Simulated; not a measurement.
Timings for C3H4LiN: PBE, CCSD(T) and more

C3H4LiN has 9 atoms, and is taken here as neutral and with spin multiplicity 1. A run at the CCSD(T)/def2-TZVPP level (199 basis functions) took 81 s, on 2 threads of an Arm Neoverse V2. Every run below took under five minutes.

Neighbour distances include: C–N 1.30 to 1.45 Å, C–C 1.33 Å, Li–C 2.00 to 2.08 Å, N–H 1.02 Å. Single points, run with an electronic-structure code. Settings: def2-TZVPP (199 functions). Hardware for each run: 2 threads of an Arm Neoverse V2.

Method     Energy (hartree)  Correlation energy (hartree)  HOMO–LUMO gap (eV)  Wall time  Notes
PBE-D4     −178.73304        –                             –                   2.2 s
r²SCAN-D4  −178.86155        –                             –                   4.6 s
B3LYP-D4   −178.99465        –                             –                   2.9 s
PBE0-D4    −178.74569        –                             4.49                2.9 s
ωB97M-V    −178.89383        –                             –                   9.5 s
CCSD(T)    −178.58819        −0.78459                      –                   81 s       4 frozen orbitals

On like hardware and at like settings, r²SCAN-D4 took about 2.1 times as long as PBE-D4, ωB97M-V about 4.3 times and CCSD(T) about 37 times.

The CCSD(T) run was launched with:
    dft run in.yaml --threads 2 --pin off --events-out ev --progress --plain --max-ram 4352MiB

Each time is the wall time of a single run on a shared host, where other jobs can slow it. The times of the program are those of a development build of December 2026. Unless noted, its times include a search for a lower state from other starts. Results belong to these settings; their convergence is not shown here.
